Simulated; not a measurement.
# How long does r²SCAN take for Si3H3Cl?

Si3H3Cl has 7 atoms, and is taken here as neutral and with spin multiplicity 1. A run at the r²SCAN-D4/def2-SVP level (87 basis functions) took 8.2 s, on 1 thread of an Intel Xeon at 2.5 GHz (Skylake/Cascade Lake). Every run below took under ten seconds.

Neighbour distances: Si–Cl 2.12 Å, Si–Si 2.30 to 2.31 Å, Si–H 1.50 to 1.51 Å. Single points, computed with an electronic-structure code. Each one ran with 1 thread of an Intel Xeon at 2.5 GHz (Skylake/Cascade Lake).
- r²SCAN-D4 (def2-SVP, 87 functions; no search from other starts): 8.2 s; energy −1329.87095 hartree
- HF (STO-3G, 39 functions): 1.4 s; energy −1313.07971 hartree

No cost ratio is given, since the runs differ in settings. A busy host probably lengthened the run of r²SCAN-D4/def2-SVP.

The r²SCAN-D4/def2-SVP run was launched with `dft run input.yaml --threads 1 --pin off --max-ram 2610MiB --events-out events.jsonl --progress --plain --runs-dir runs`.

Each time is the wall time of a single run on a shared host, where other jobs can slow it. The times of the program are those of a development build of December 2026. Unless noted, its times include a search for a lower state from other starts. Results belong to these settings; their convergence is not shown here.
